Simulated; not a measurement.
# How long does CCSD(T) take for GaSiH5O2?

GaSiH5O2 (SMILES [OH][GaH][O][SiH3]) has 9 atoms, and is taken here as neutral and with spin multiplicity 1. A run at the CCSD(T)/def2-TZVPP level (222 basis functions) took 26 s, on 4 threads of an Intel Xeon 6975P-C (Granite Rapids). Every run below took under a minute.

Neighbour distances include: Ga–O 1.78 Å, Si–O 1.63 Å, Ga–H 1.54 Å, Si–H 1.49 to 1.50 Å. Single points, computed with an electronic-structure code. Hardware for each run: 4 threads of an Intel Xeon 6975P-C (Granite Rapids).

| Method | Basis | Energy (hartree) | Correlation energy (hartree) | HOMO–LUMO gap (eV) | Dipole (D) | Wall time | Notes |
| --- | --- | --- | --- | --- | --- | --- | --- |
| LDA | def2-TZVPP (222 functions) | −2362.67426 | – | 5.47 | – | 0.55 s |  |
| revPBE-D4 | def2-TZVPP (222 functions) | −2367.73271 | – | 5.66 | – | 0.85 s |  |
| B97M-V | def2-TZVPP (222 functions) | −2367.48552 | – | 6.09 | – | 2.8 s |  |
| r²SCAN-D4 | def2-TZVPP (222 functions) | −2367.86545 | – | 6.27 | 0.19 | 1.8 s | also forces |
| CAM-B3LYP-D4 | def2-TZVPP (222 functions) | −2368.06187 | – | 10.18 | – | 1.6 s |  |
| HSE06-D4 | def2-TZVPP (222 functions) | −2367.42227 | – | 7.11 | – | 1.5 s |  |
| PBE0-D4 | def2-TZVPP (222 functions) | −2367.43673 | – | 7.88 | – | 1.3 s |  |
| B2PLYP | def2-TZVPP (222 functions) | −2367.39572 | – | – | – | 2.2 s | 16 frozen orbitals |
| MP2 | def2-QZVPP (423 functions) | −2366.19316 | −1.12977 | – | – | 9.0 s | 16 frozen orbitals |
| RPA@PBE | def2-TZVPP (222 functions) | −2366.26209 | −1.33384 | – | – | 3.1 s | 16 frozen orbitals |
| CCSD(T) | def2-TZVPP (222 functions) | −2365.89002 | −0.88469 | – | – | 26 s | 16 frozen orbitals |

At the same numerical settings on the same kind of machine, B2PLYP/def2-TZVPP took about 0.80 times as long as B97M-V/def2-TZVPP, RPA@PBE/def2-TZVPP about 1.1 times and CCSD(T)/def2-TZVPP about 9.3 times. A ratio under one can come from fewer iterations or a quieter host. No ratio to B97M-V/def2-TZVPP is drawn for MP2/def2-QZVPP, since the runs differ in settings.

The CCSD(T)/def2-TZVPP run was launched with `dft run in.yaml --threads 4 --pin off --events-out ev --progress --plain --max-ram 10444MiB`.

Times are wall-clock times, each measured once on a shared host, where other jobs can slow it. The program was a development build of December 2026, and later builds may differ in speed. Unless noted, its times include a search for a lower state from other starts. Results belong to these settings; their convergence is not shown here.
